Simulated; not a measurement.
# What r²SCAN and CCSD(T) cost for C5H3ClN2O

C5H3ClN2O (SMILES O=Cc1ccnc(Cl)n1) has 12 atoms, and is taken here as neutral and with spin multiplicity 1. A run at the CCSD(T)/def2-SVP level (145 basis functions) needed 3.5 min, on 2 threads of an AMD EPYC (Zen 3).

Neighbour distances include: C–Cl 1.73 Å, C–O 1.21 Å, C–N 1.33 to 1.34 Å, C–C 1.40 to 1.50 Å. Single points, computed with an electronic-structure code. Hardware for each run: 2 threads of an AMD EPYC (Zen 3).
- MP2 (def2-TZVPP, 332 functions; 13 frozen orbitals): 84 s; energy −836.05435 hartree, correlation energy −1.57134 hartree
- CCSD(T) (def2-SVP, 145 functions; 13 frozen orbitals): 3.5 min; energy −835.24718 hartree, correlation energy −1.35260 hartree

No ratio is drawn from the two times, since the runs differ in settings.

Another geometry was used too. Neighbour distances include: C–Cl 1.70 Å, C–O 1.20 Å, C–N 1.32 to 1.33 Å, C–C 1.39 to 1.49 Å. Single point, computed with an electronic-structure code. Settings: def2-SVP (145 functions); no search from other starts. r²SCAN-D4 took 14 s on 2 threads of an AMD EPYC (Zen 3). Result: energy −836.59091 hartree, HOMO–LUMO gap 2.92 eV.

The CCSD(T)/def2-SVP run was launched with `dft run input.yaml --threads 2 --pin off --max-ram 5220MiB --events-out events.jsonl --progress --plain --runs-dir runs`.

Times are wall-clock times, each measured once on a host shared with other jobs, which makes it rough. The times of the program are those of a development build of December 2026. Unless noted, its times include a search for a lower state from other starts. The results hold for the settings shown, and need not be converged.
